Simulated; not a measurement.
# What PBEsol and HSE06 cost for Al32CP31

The system is a supercell of composition Al32CP31 with a charge of −1 per cell. A run at the HSE06 level (64 atoms, 1×1×1 shifted k mesh) finished in 10 s, on one NVIDIA GB200 GPU and 8 threads of an Arm Neoverse V2.

Cell: 64 atoms, edges of 10.940 Å, angles of 90°, 20.46 Å³ per atom. Single point with forces, populations and analysis of states, computed with an electronic-structure code. Settings: plane waves to 420 eV with PAW; a 1×1×1 shifted k mesh; no spin polarisation; symmetry off. HSE06 took 10 s on one NVIDIA GB200 GPU and 8 threads of an Arm Neoverse V2. Result: gap 2.89 eV, largest force 0.055 eV/Å.

Starting cell: 64 atoms, edges of 10.940 Å, angles of 90°, 20.46 Å³ per atom. Its atoms' positions may differ from those above. Relaxation of the atoms, computed with an electronic-structure code. Further output: populations. Settings: plane waves to 420 eV with PAW; a 1×1×1 shifted k mesh; no spin polarisation; symmetry off. PBEsol took 3.5 s on one NVIDIA GB200 GPU and 8 threads of an Arm Neoverse V2. Result: gap 2.02 eV.

The HSE06 run was launched with `dft run in.yaml --threads 8 --pin off --max-ram 118750MiB --runs-dir r --events-out ev --progress --plain --backend cuda --devices 0, --max-vram 170GiB`.

Each time is the wall time of a single run on a shared host, where other jobs can slow it. Other jobs may have used the GPU too. The times of the program are those of a development build of December 2026. Gaps lie between the cell's highest filled and lowest empty level on the k mesh. Results belong to these settings; their convergence is not shown here.
